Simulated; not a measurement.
# The cost of calculations on BeCl2

BeCl2 has 3 atoms, and is taken here as neutral and with spin multiplicity 1. A run at the PBE0-D4/def2-SVPD level (66 basis functions) took 0.87 s, on 1 thread of an Intel Xeon 6975P-C (Granite Rapids).

Neighbour distances: Cl–Cl 1.96 Å, Be–Cl 2.02 Å. Single points with forces, run with an electronic-structure code.
- HF (def2-TZVPD, 114 functions): 1.9 s on 1 thread of an Arm Neoverse V2; energy −933.51900 hartree, dipole 0.90 D
- PBE0-D4 (def2-SVPD, 66 functions): 0.87 s on 1 thread of an Intel Xeon 6975P-C (Granite Rapids); energy −934.40007 hartree, dipole 2.65 D

No ratio is drawn from the two times, since the runs differ in hardware and settings.

Neighbour distances at the start: Cl–Cl 2.41 Å, Be–Cl 1.80 Å. Geometry optimisation, computed with an electronic-structure code. Settings: def2-TZVP (93 functions); no search from other starts. r²SCAN-D4 took 6.0 s on 4 threads of an Arm Neoverse V1. Result: energy −935.03578 hartree, HOMO–LUMO gap 0.64 eV, dipole 7.99 D.

The PBE0-D4/def2-SVPD run was launched with `dft run input.yaml --threads 1 --pin off --max-ram 2560MiB --backend cpu --events-out ev --progress --plain --runs-dir out`.

Each time is the wall time of a single run on a shared host, where other jobs can slow it. The program was a development build of December 2026, and later builds may differ in speed. Unless noted, its times include a search for a lower state from other starts. Results belong to these settings; their convergence is not shown here.
